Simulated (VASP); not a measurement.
# What PBE and r²SCAN cost for YMn2

The system is a crystal of composition YMn2. A run at the r²SCAN level (3 atoms, 12×12×12 k mesh) finished in 15 min in VASP, with 1 MPI rank on an Intel Xeon.

Cell: 3 atoms, space group F-43m, edges of 4.568 Å, angles of 60°, 22.47 Å³ per atom. Single points with populations, computed with VASP 6.6.1. Settings: a 12×12×12 k mesh; spin-polarised. Each run used 1 MPI rank on an Intel Xeon.

| Method | Basis | Gap (eV) | Pressure (GPa) | Net moment (μB) | Wall time |
| --- | --- | --- | --- | --- | --- |
| PBE | PAW (Mn_pv, Y_sv), 500 eV | none | −15.3 | 0.37 | 4.7 min |
| r²SCAN | PAW (Mn_pv, Y_sv), 520 eV | none | 2.1 | 0.36 | 15 min |

No cost ratio is given, since the runs differ in settings. The time of r²SCAN includes a first step with PBE, which took 3.0 min.

Each step of the r²SCAN run was launched with `mpirun -np 1 vasp_std > vasp.out`.

Times are wall-clock times, each measured once on a shared host, where other jobs can slow it. The results hold for the settings shown, and need not be converged.
